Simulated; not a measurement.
# The cost of calculations on CH3BrF2Hf

CH3BrF2Hf has 8 atoms, and is taken here with a charge of +1 and with spin multiplicity 2. A run at the B2PLYP/ANO-RCC-VTZP level (279 basis functions) finished in 36 s, on 4 threads of an AMD EPYC 7B13 (Zen 3). Every run below took under a minute.

Neighbour distances: Hf–Br 2.51 Å, Hf–F 1.89 Å, Hf–C 2.19 Å, C–H 1.10 Å. Single points, run with an electronic-structure code. Hardware for each run: 4 threads of an AMD EPYC 7B13 (Zen 3).

| Method | Basis | Energy (hartree) | Wall time | Notes |
| --- | --- | --- | --- | --- |
| ωB97 | x2c-TZVPPall (280 functions) | −17928.41243 | 36 s | restricted open-shell; also forces |
| B2PLYP | ANO-RCC-VTZP (279 functions) | −17924.72048 | 36 s | 35 frozen orbitals; unrestricted; no search from other starts |

No ratio is drawn from the two times, since the runs differ in settings.

The B2PLYP/ANO-RCC-VTZP run was launched with `dft run in.yaml --threads 4 --pin off --events-out ev --progress --plain --max-ram 10444MiB`.

Times are wall-clock times, each measured once on a shared host, where other jobs can slow it. The program was a development build of December 2026, and later builds may differ in speed. Unless noted, its times include a search for a lower state from other starts. The results hold for the settings shown, and need not be converged.
